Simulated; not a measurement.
# What PBE and CAM-B3LYP cost for AlH4SOF

AlH4SOF has 8 atoms, and is taken here as neutral and with spin multiplicity 1. A geometry optimisation at the CAM-B3LYP-D4/6-31G* level (76 basis functions) took 15 s, on 2 threads of an Intel Xeon 6975P-C (Granite Rapids).

Neighbour distances at the start include: Al–S 2.24 Å, Al–O 1.70 Å, S–H 1.35 Å, Al–H 1.57 Å. No bond of normal length joins AlH3SO and HF, which come within 2.60 Å. Geometry optimisation, run with an electronic-structure code. Settings: 6-31G* (76 functions). CAM-B3LYP-D4 took 15 s on 2 threads of an Intel Xeon 6975P-C (Granite Rapids). Result: energy −818.11817 hartree, dipole 1.42 D.

Neighbour distances at the start include: Al–S 2.25 Å, Al–O 1.72 Å, S–H 1.36 Å, Al–H 1.59 Å. No bond of normal length joins AlH3SO and HF, which come within 2.60 Å. Geometry optimisation, computed with an electronic-structure code. Settings: 6-31G* (76 functions). PBE-D4 took 62 s on 1 thread of an Arm Neoverse V2. Result: energy −817.68451 hartree, dipole 2.46 D.

The CAM-B3LYP-D4 run was launched with `dft run input.yaml --threads 2 --pin off --max-ram 3072MiB --backend cpu --events-out ev --progress --plain --runs-dir out`.

Each time is the wall time of a single run on a shared host, where other jobs can slow it. The times of the program are those of a development build of December 2026. Unless noted, its times include a search for a lower state from other starts. Results belong to these settings; their convergence is not shown here.
